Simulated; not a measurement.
# The cost of calculations on Ga2H4F2

Ga2H4F2 has 8 atoms, and is taken here as neutral and with spin multiplicity 1. A run at the r²SCAN-D4/def2-SVP level (112 basis functions) needed 2.2 s, on 2 threads of an Arm Neoverse V2. Every run below took under ten seconds.

Neighbour distances: Ga–Ga 2.86 Å, Ga–F 1.74 to 2.15 Å, Ga–H 1.52 to 1.63 Å. Single points, run with an electronic-structure code. Each one ran with 2 threads of an Arm Neoverse V2.

| Method | Basis | Energy (hartree) | HOMO–LUMO gap (eV) | Wall time | Notes |
| --- | --- | --- | --- | --- | --- |
| r²SCAN-D4 | def2-SVP (112 functions) | −4051.12268 | 5.71 | 2.2 s | no search from other starts |
| HF | STO-3G (50 functions) | −4000.16975 | – | 0.77 s |  |

No cost ratio is given, since the runs differ in settings.

The r²SCAN-D4/def2-SVP run was launched with `dft run input.yaml --threads 2 --pin off --max-ram 5220MiB --events-out events.jsonl --progress --plain --runs-dir runs`.

Each time is the wall time of a single run on a host shared with other jobs, which makes it rough. The times of the program are those of a development build of December 2026. Unless noted, its times include a search for a lower state from other starts. Results belong to these settings; their convergence is not shown here.
